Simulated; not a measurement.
# How long does CCSD(T) take for C5H4BrFO?

C5H4BrFO (SMILES O=C1CCC(F)=C1Br) has 12 atoms, and is taken here as neutral and with spin multiplicity 1. A run at the CCSD(T)/def2-SVP level (150 basis functions) finished in 74 s, on 4 threads of an Arm Neoverse V1.

Neighbour distances include: C–Br 1.87 Å, C–F 1.32 Å, C–O 1.21 Å, C–C 1.35 to 1.54 Å. Single points, run with an electronic-structure code. Each one ran with 4 threads of an Arm Neoverse V1.
- PBE0 (def2-SVPD, 219 functions; also forces): 10 s; energy −2940.89070 hartree, HOMO–LUMO gap 5.94 eV, dipole 3.97 D
- MP2 (def2-TZVPP, 321 functions; 16 frozen orbitals): 18 s; energy −2940.04979 hartree, correlation energy −1.53852 hartree
- CCSD(T) (def2-SVP, 150 functions; 16 frozen orbitals): 74 s; energy −2939.08567 hartree, correlation energy −1.32177 hartree

No ratio to PBE0/def2-SVPD is drawn for MP2/def2-TZVPP or CCSD(T)/def2-SVP, since the runs differ in settings.

Another geometry was used too. Neighbour distances include: C–Br 1.88 Å, C–F 1.33 Å, C–O 1.20 Å, C–C 1.34 to 1.53 Å. Single point, computed with an electronic-structure code. Settings: def2-SVP (150 functions); no search from other starts. r²SCAN-D4 took 2.9 s on 4 threads of an Arm Neoverse V1. Result: energy −2941.36094 hartree.

The CCSD(T)/def2-SVP run was launched with `dft run input.yaml --threads 4 --pin off --max-ram 7830MiB --events-out events.jsonl --progress --plain --runs-dir runs`.

Times are wall-clock times, each measured once on a shared host, where other jobs can slow it. The times of the program are those of a development build of December 2026. Unless noted, its times include a search for a lower state from other starts. The results hold for the settings shown, and need not be converged.
